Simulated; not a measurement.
# C2H4SZn at 11 levels of theory: results, times and hardware

C2H4SZn has 8 atoms, and is taken here as neutral and with spin multiplicity 1. A run at the CCSD(T)/def2-TZVPP level (224 basis functions) finished in 91 s, on 4 threads of an Arm Neoverse V1. Every run below took under five minutes.

Neighbour distances include: Zn–S 2.75 Å, Zn–C 1.94 Å, C–S 1.63 Å, C–C 1.48 Å. Single points, run with an electronic-structure code. Each run used 4 threads of an Arm Neoverse V1.

| Method | Basis | Energy (hartree) | Correlation energy (hartree) | HOMO–LUMO gap (eV) | Dipole (D) | Wall time | Notes |
| --- | --- | --- | --- | --- | --- | --- | --- |
| LDA | def2-TZVPP (224 functions) | −2251.20761 | – | 1.74 | – | 1.3 s |  |
| revPBE-D4 | def2-TZVPP (224 functions) | −2256.01611 | – | 1.80 | – | 2.1 s |  |
| B97M-V | def2-TZVPP (224 functions) | −2255.75551 | – | 2.22 | – | 9.0 s |  |
| r²SCAN-D4 | def2-TZVPP (224 functions) | −2256.12003 | – | 2.08 | 2.30 | 5.5 s | also forces |
| HSE06-D4 | def2-TZVPP (224 functions) | −2255.71151 | – | 3.03 | – | 3.3 s |  |
| PBE0-D4 | def2-TZVPP (224 functions) | −2255.72553 | – | 3.81 | – | 3.1 s |  |
| ωB97X-V | def2-TZVPP (224 functions) | −2255.95185 | – | 8.25 | – | 7.5 s |  |
| PBE-QIDH | def2-TZVPP (224 functions) | −2255.37348 | – | – | – | 5.5 s | 16 frozen orbitals |
| MP2 | def2-QZVPP (404 functions) | −2254.53555 | −1.08981 | – | – | 22 s | 16 frozen orbitals |
| RPA@PBE | def2-TZVPP (224 functions) | −2254.81053 | −1.49663 | – | – | 4.3 s | 16 frozen orbitals |
| CCSD(T) | def2-TZVPP (224 functions) | −2254.43532 | −1.04566 | – | – | 91 s | 16 frozen orbitals |

On like hardware and at like settings, PBE-QIDH/def2-TZVPP took about 4.2 times as long as LDA/def2-TZVPP, RPA@PBE/def2-TZVPP about 3.3 times and CCSD(T)/def2-TZVPP about 70 times. No ratio to LDA/def2-TZVPP is drawn for r²SCAN-D4/def2-TZVPP or MP2/def2-QZVPP, since the runs differ in settings.

The CCSD(T)/def2-TZVPP run was launched with `dft run in.yaml --threads 4 --pin off --events-out ev --progress --plain --max-ram 10444MiB`.

Times are wall-clock times, each measured once on a shared host, where other jobs can slow it. The times of the program are those of a development build of December 2026. Unless noted, its times include a search for a lower state from other starts. Results belong to these settings; their convergence is not shown here.
